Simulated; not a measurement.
# Lu2Pt2O7: results and run times by method

The system is a periodic cell of composition Lu2Pt2O7. A run at the r²SCAN level (22 atoms, 4×4×4 k mesh) took 89 s, on 1 thread of an Arm Neoverse V1. Every run below took under five minutes.

Cell: 22 atoms, space group Fd-3m, edges of 7.102 Å, angles of 60°, 11.52 Å³ per atom. Single points with forces, stress, populations and field gradients, computed with an electronic-structure code. Settings: a 4×4×4 k mesh; no spin polarisation. Each one ran with 1 thread of an Arm Neoverse V1.

| Method | Basis | Gap (eV) | Pressure (GPa) | Largest force (eV/Å) | Wall time | Notes |
| --- | --- | --- | --- | --- | --- | --- |
| PBE | PAW, 420 eV | 1.66 | 8.0 | 0.137 | 48 s |  |
| r²SCAN | PAW, 500 eV | 2.03 | 2.1 | 0.279 | 89 s | also fields on a grid |

No cost ratio is given, since the runs differ in settings.

The r²SCAN run was launched with `dft run input.yaml --threads 1 --pin off --max-ram 2560MiB --backend cpu --events-out ev --progress --plain --runs-dir out`.

Times are wall-clock times, each measured once on a host shared with other jobs, which makes it rough. The times of the program are those of a development build of December 2026. Gaps are read on the k mesh, which can miss the band edges. The results hold for the settings shown, and need not be converged.
